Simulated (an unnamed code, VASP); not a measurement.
# SrAg2Si2: results and run times by method

The system is a crystal of composition SrAg2Si2.

Starting cell: 5 atoms, space group I4/mmm, edges of 4.404, 4.404 and 6.120 Å, angles of 68.9°, 68.9° and 90°, 20.44 Å³ per atom. Relaxations of cell and atoms, run with the unnamed code. Settings: a 6×6×6 k mesh; no spin polarisation. Hardware for each run: 2 threads of an Intel Xeon Platinum 8259CL (Cascade Lake).

| Method | Basis | Relaxed volume (Å³/atom) | Gap (eV) | Wall time |
| --- | --- | --- | --- | --- |
| PBE | PAW, 420 eV | 20.50 | none | 15 s |
| PBEsol | PAW, 420 eV | 19.52 | none | 16 s |
| r²SCAN | PAW, 500 eV | 20.19 | none | 35 s |

No ratio to PBE is drawn for r²SCAN, since the runs differ in settings.

Another cell: 5 atoms, space group I4/mmm, edges of 4.356, 4.356 and 6.054 Å, angles of 68.9°, 68.9° and 90°, 19.78 Å³ per atom. Single point with forces and stress, run with VASP 6.6.1. Settings: plane waves to 400 eV with PAW (Ag, Si, Sr_sv); a 3×3×3 k mesh; no spin polarisation; HSE06 with 1 MPI rank on an AMD EPYC 7R13 (Zen 3). Result: no gap, pressure 1.6 GPa, largest force 0.334 eV/Å.

HSE06 includes a first step with PBE.

Each step of the HSE06 run was launched with `mpirun -np 1 vasp_std > vasp.out`.

Times are wall-clock times, each measured once on a shared host, where other jobs can slow it. The unnamed code was a development build of December 2026, and later builds may differ in speed. The 3×3×3 mesh is coarse, and a denser one would cost more. Results belong to these settings; their convergence is not shown here.
